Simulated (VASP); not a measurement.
# How long does HSE06 take for LaCuB?

The system is a crystal of composition LaCuB. A run at the HSE06 level (6 atoms, 3×3×1 k mesh) finished in 5.3 min in VASP, with 1 MPI rank on an Intel Xeon 6975P-C (Granite Rapids).

Cell: 6 atoms, space group P6_3/mmc, edges of 4.094, 4.094 and 7.827 Å, angles of 90°, 90° and 120°, 18.93 Å³ per atom. Single points with forces and stress, computed with VASP 6.6.1. Settings: no spin polarisation.

| Method | Basis | k mesh | Gap (eV) | Pressure (GPa) | Wall time | Hardware | Notes |
| --- | --- | --- | --- | --- | --- | --- | --- |
| PBE | PAW (B, Cu, La), 600 eV | 10×10×5 | none | −5.4 | 9.3 min | 1 MPI rank, AMD EPYC (Zen 5) | also fields on a grid |
| HSE06 | PAW (B, Cu, La), 520 eV | 3×3×1 | none | −5.4 | 5.3 min | 1 MPI rank, Intel Xeon 6975P-C (Granite Rapids) |  |

No ratio is drawn from the two times, since the runs differ in hardware and settings. The time of HSE06 includes a first step with PBE, which took 23 s.

Each step of the HSE06 run was launched with `mpirun -np 1 vasp_std > vasp.out`.

Times are wall-clock times, each measured once on a host shared with other jobs, which makes it rough. The 3×3×1 mesh is coarse, and a denser one would cost more. Results belong to these settings; their convergence is not shown here.
